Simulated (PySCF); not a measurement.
# What ωB97X and PBE0 cost for C3H5AlNO

C3H5AlNO has 11 atoms, and is taken here with a charge of +1 and with spin multiplicity 1. An NMR calculation at the PBE0/pcSseg-1 level (134 basis functions) finished in 8.3 s in PySCF, on 1 thread of an Arm Neoverse V2. Every run below took under ten seconds.

Neighbour distances include: Al–O 1.87 Å, C–O 1.26 Å, C–N 1.31 to 1.41 Å, C–C 1.33 Å. NMR calculation, run with PySCF 2.14.0 (with in-house routines). Settings: pcSseg-1 (134 functions); density fitting. PBE0 took 8.3 s on 1 thread of an Arm Neoverse V2. Result: mean C shielding 46.7 ppm, mean H shielding 24.28 ppm, HOMO–LUMO gap 5.23 eV.

The geometry is the same as above. Single point, computed with PySCF 2.14.0 (with in-house routines). Settings: def2-TZVP (222 functions); density fitting. ωB97X-D3(BJ) took 9.8 s on 1 thread of an Arm Neoverse V2. Result: energy −489.70937 hartree, HOMO–LUMO gap 9.57 eV.

Times are wall-clock times, each measured once on a host shared with other jobs, which makes it rough. Results belong to these settings; their convergence is not shown here.
